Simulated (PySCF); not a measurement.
# How long does PBE0 take for C7H15GaO?

C7H15GaO (SMILES C=CCC1CC[O+]([GaH3-])C1) has 24 atoms, and is taken here as neutral and with spin multiplicity 1. An NMR calculation at the PBE0/pcSseg-1 level (252 basis functions) finished in 2.0 min in PySCF, on 1 thread of an Arm Neoverse N1.

Neighbour distances include: Ga–O 2.12 Å, C–O 1.43 Å, C–C 1.33 to 1.54 Å, Ga–H 1.58 Å. NMR calculations, computed with PySCF 2.14.0 (with in-house routines). Settings: pcSseg-1 (252 functions); density fitting. Each run used 1 thread of an Arm Neoverse N1.
- PBE0 (continuum solvent, chloroform; also field gradients): 2.0 min; mean C shielding 108.5 ppm, mean H shielding 27.46 ppm, HOMO–LUMO gap 7.58 eV
- ωB97X-D: 2.4 min; mean C shielding 108.8 ppm, mean H shielding 27.62 ppm, HOMO–LUMO gap 11.08 eV

No ratio is drawn from the two times, since the runs differ in settings.

Times are wall-clock times, each measured once on a shared host, where other jobs can slow it. The results hold for the settings shown, and need not be converged.
